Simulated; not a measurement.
# How long does r²SCAN take for Y3F2?

The system is a crystal of composition Y3F2. A run at the r²SCAN level (5 atoms, 12×12×12 k mesh) finished in 87 s, on 1 thread of an Intel Xeon Platinum 8259CL (Cascade Lake).

Cell: 5 atoms, space group I4/mmm, edges of 8.828 Å, angles of 156°, 156° and 34.1°, 22.67 Å³ per atom. Single points with forces and stress, computed with an electronic-structure code. Settings: a 12×12×12 k mesh; no spin polarisation. Each run used 1 thread of an Intel Xeon Platinum 8259CL (Cascade Lake).

| Method | Basis | Gap (eV) | Pressure (GPa) | Largest force (eV/Å) | Wall time | Notes |
| --- | --- | --- | --- | --- | --- | --- |
| PBE | PAW, 420 eV | none | 0.0 | 0.002 | 2.5 min | also bands on a path, DOS, Bader charges and populations |
| r²SCAN | PAW, 500 eV | none | −0.7 | 0.510 | 87 s |  |

No cost ratio is given, since the runs differ in settings.

The r²SCAN run was launched with `dft run input.yaml --threads 1 --pin off --max-ram 2560MiB --backend cpu --events-out ev --progress --plain --runs-dir out`.

Each time is the wall time of a single run on a host shared with other jobs, which makes it rough. The times of the program are those of a development build of December 2026. The results hold for the settings shown, and need not be converged.
